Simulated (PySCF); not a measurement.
What OLYP and PBE0 cost for C6H8O

C6H8O (SMILES C=C(C#CC)CO) has 15 atoms, and is taken here as neutral and with spin multiplicity 1. An NMR calculation at the PBE0/pcSseg-1 level (159 basis functions) finished in 20 s in PySCF, on 1 thread of an Intel Xeon at 2.6 GHz. Every run below took under a minute.

Neighbour distances: C–O 1.40 Å, C–C 1.20 to 1.51 Å, O–H 0.96 Å, C–H 1.08 to 1.10 Å. NMR calculations, computed with PySCF 2.14.0 (with in-house routines). Settings: pcSseg-1 (159 functions); density fitting. Each one ran with 1 thread of an Intel Xeon at 2.6 GHz.

Method  Mean C shielding (ppm)  Mean H shielding (ppm)  HOMO–LUMO gap (eV)  Wall time  Notes
OLYP    99.0                    28.35                   4.26                29 s
PBE0    99.4                    28.32                   6.22                20 s       also field gradients

No ratio is drawn from the two times, since the runs differ in settings.

Times are wall-clock times, each measured once on a shared host, where other jobs can slow it. Results belong to these settings; their convergence is not shown here.
